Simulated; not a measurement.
# BeGeH at 11 levels of theory: results, times and hardware

BeGeH has 3 atoms, and is taken here as neutral and with spin multiplicity 4, which need not be its ground state. A run at the full CI/6-31G level (40 basis functions) finished in 4.9 min, on 1 thread of an Intel Xeon at 2.5 GHz. Every run below took under ten minutes.

Neighbour distances: Be–Ge 2.27 Å, Be–H 1.35 Å. Single points, computed with an electronic-structure code. Settings: 6-31G (40 functions). Each run used 1 thread of an Intel Xeon at 2.5 GHz.

| Method | Energy (hartree) | Correlation energy (hartree) | Wall time | Notes |
| --- | --- | --- | --- | --- |
| PBE | −2091.54137 | – | 2.9 s | unrestricted |
| r²SCAN | −2091.86434 | – | 4.4 s | unrestricted |
| HF | −2090.19204 | – | 4.7 s | unrestricted |
| B3LYP | −2091.94822 | – | 2.6 s | unrestricted |
| HSE06 | −2091.60891 | – | 3.8 s | unrestricted |
| ωB97M-V | −2091.76556 | – | 8.5 s | unrestricted |
| B2PLYP | −2091.44917 | – | 3.3 s | 15 frozen orbitals; unrestricted |
| RPA@PBE | −2090.29147 | −0.11871 | 3.1 s | 15 frozen orbitals; unrestricted |
| CCSD(T) | −2090.25218 | −0.06014 | 4.7 s | 15 frozen orbitals; unrestricted |
| CCSDT(Q) | −2090.25285 | −0.06081 | 12 s | 15 frozen orbitals; unrestricted |
| full CI | −2090.25269 | – | 4.9 min | 15 frozen orbitals; restricted open-shell |

No ratio to PBE is drawn for the higher levels, because of different settings or searches for a lower state. CCSDT(Q) lies 0.67 millihartree below CCSD(T). A busy host probably lengthened several of these runs.

The full CI run was launched with `dft run in.yaml --threads 1 --pin off --events-out ev --progress --plain --max-ram 2393MiB`.

Times are wall-clock times, each measured once on a shared host, where other jobs can slow it. The program was a development build of December 2026, and later builds may differ in speed. Unless noted, its times include a search for a lower state from other starts. The results hold for the settings shown, and need not be converged.
